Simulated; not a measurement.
AlBSiH6O at 11 levels of theory: results, times and hardware

AlBSiH6O (SMILES OB[SiH2][AlH2]) has 10 atoms, and is taken here as neutral and with spin multiplicity 1. A run at the CCSD(T)/def2-TZVPP level (230 basis functions) took 28 s, on 2 threads of an AMD EPYC 9B45 (Zen 5). Every run below took under a minute.

Neighbour distances include: Al–Si 2.45 Å, B–Si 2.02 Å, B–O 1.35 Å, Si–H 1.49 Å. Single points, computed with an electronic-structure code. Each one ran with 2 threads of an AMD EPYC 9B45 (Zen 5).

Method            Basis                       Energy (hartree)  Correlation energy (hartree)  HOMO–LUMO gap (eV)  Dipole (D)  Wall time  Notes
LDA               def2-TZVPP (230 functions)  −632.58296        –                             3.13                –           0.70 s
BLYP-D4           def2-TZVPP (230 functions)  −635.65146        –                             3.26                –           1.1 s
B97M-V            def2-TZVPP (230 functions)  −635.53273        –                             3.62                –           4.4 s
r²SCAN-D4         def2-TZVPP (230 functions)  −635.55863        –                             3.71                1.83        2.1 s      also forces
B3LYP-D3(BJ)-ATM  def2-TZVPP (230 functions)  −635.73980        –                             –                   –           1.3 s
HSE06-D4          def2-TZVPP (230 functions)  −635.29887        –                             4.31                –           1.6 s
PBE0-D4           def2-TZVPP (230 functions)  −635.31772        –                             5.07                –           1.4 s
B2PLYP            def2-TZVPP (230 functions)  −635.35133        –                             –                   –           2.7 s      12 frozen orbitals
MP2               def2-QZVPP (434 functions)  −634.57245        −0.58618                      –                   –           9.0 s      12 frozen orbitals
RPA@PBE           def2-TZVPP (230 functions)  −634.89681        −0.98573                      –                   –           2.3 s      12 frozen orbitals
CCSD(T)           def2-TZVPP (230 functions)  −634.58391        −0.61836                      –                   –           28 s       12 frozen orbitals

On like hardware and at like settings, B2PLYP/def2-TZVPP took about 2.4 times as long as BLYP-D4/def2-TZVPP, RPA@PBE/def2-TZVPP about 2.0 times and CCSD(T)/def2-TZVPP about 24 times. No ratio to BLYP-D4/def2-TZVPP is drawn for r²SCAN-D4/def2-TZVPP or MP2/def2-QZVPP, since the runs differ in settings.

The CCSD(T)/def2-TZVPP run was launched with:
    dft run in.yaml --threads 2 --pin off --events-out ev --progress --plain --max-ram 4352MiB

Each time is the wall time of a single run on a shared host, where other jobs can slow it. The times of the program are those of a development build of December 2026. Unless noted, its times include a search for a lower state from other starts. Results belong to these settings; their convergence is not shown here.
